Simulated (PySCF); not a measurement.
# C3H3F2O3 at 3 levels of theory: results, times and hardware

C3H3F2O3 (SMILES O=C([O-])COC(F)F) has 11 atoms, and is taken here with a charge of −1 and with spin multiplicity 1. An NMR calculation at the HSE06/pcSseg-1 level (151 basis functions) finished in 40 s in PySCF, on 1 thread of an Arm Neoverse V1. Every run below took under a minute.

Neighbour distances: C–F 1.36 to 1.39 Å, C–O 1.23 to 1.45 Å, C–C 1.61 Å, C–H 1.09 to 1.10 Å. NMR calculations with field gradients, run with PySCF 2.14.0 (with in-house routines). Settings: density fitting. Each run used 1 thread of an Arm Neoverse V1.

| Method | Basis | Mean C shielding (ppm) | Mean H shielding (ppm) | HOMO–LUMO gap (eV) | Wall time | Notes |
| --- | --- | --- | --- | --- | --- | --- |
| HCTH407 | 6-31++G** (162 functions) | 80.5 | 25.97 | 3.64 | 30 s | also a triplet excitation |
| HSE06 | pcSseg-1 (151 functions) | 64.3 | 26.29 | 6.98 | 40 s |  |
| PBE0 | pcSseg-1 (151 functions) | 65.2 | 26.29 | 7.76 | 14 s |  |

No ratio to HCTH407/6-31++G** is drawn for HSE06/pcSseg-1 or PBE0/pcSseg-1, since the runs differ in settings.

Times are wall-clock times, each measured once on a host shared with other jobs, which makes it rough. The results hold for the settings shown, and need not be converged.
